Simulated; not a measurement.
# The cost of calculations on GeH2OF

GeH2OF (SMILES [OH][GeH+][F]) has 5 atoms, and is taken here with a charge of +1 and with spin multiplicity 1. A run at the CCSD(T)/def2-TZVPP level (138 basis functions) finished in 24 s, on 2 threads of an Arm Neoverse V2.

Neighbour distances: Ge–F 1.66 Å, Ge–O 1.68 Å, Ge–H 1.52 Å, O–H 0.97 Å. Single points, computed with an electronic-structure code. Settings: def2-TZVPP (138 functions). Each one ran with 2 threads of an Arm Neoverse V2.

| Method | Energy (hartree) | Correlation energy (hartree) | HOMO–LUMO gap (eV) | Wall time | Notes |
| --- | --- | --- | --- | --- | --- |
| PBE-D4 | −2252.59140 | – | – | 1.2 s |  |
| r²SCAN-D4 | −2252.98929 | – | – | 3.3 s |  |
| B3LYP-D4 | −2253.12297 | – | – | 1.7 s |  |
| PBE0-D4 | −2252.63824 | – | 8.36 | 1.6 s |  |
| ωB97M-V | −2252.91336 | – | – | 4.9 s |  |
| CCSD(T) | −2251.40590 | −0.74355 | – | 24 s | 11 frozen orbitals |

At the same numerical settings on the same kind of machine, r²SCAN-D4 took about 2.8 times as long as PBE-D4, ωB97M-V about 4.1 times and CCSD(T) about 20 times.

The CCSD(T) run was launched with `dft run in.yaml --threads 2 --pin off --events-out ev --progress --plain --max-ram 4352MiB`.

Each time is the wall time of a single run on a shared host, where other jobs can slow it. The times of the program are those of a development build of December 2026. Unless noted, its times include a search for a lower state from other starts. The results hold for the settings shown, and need not be converged.
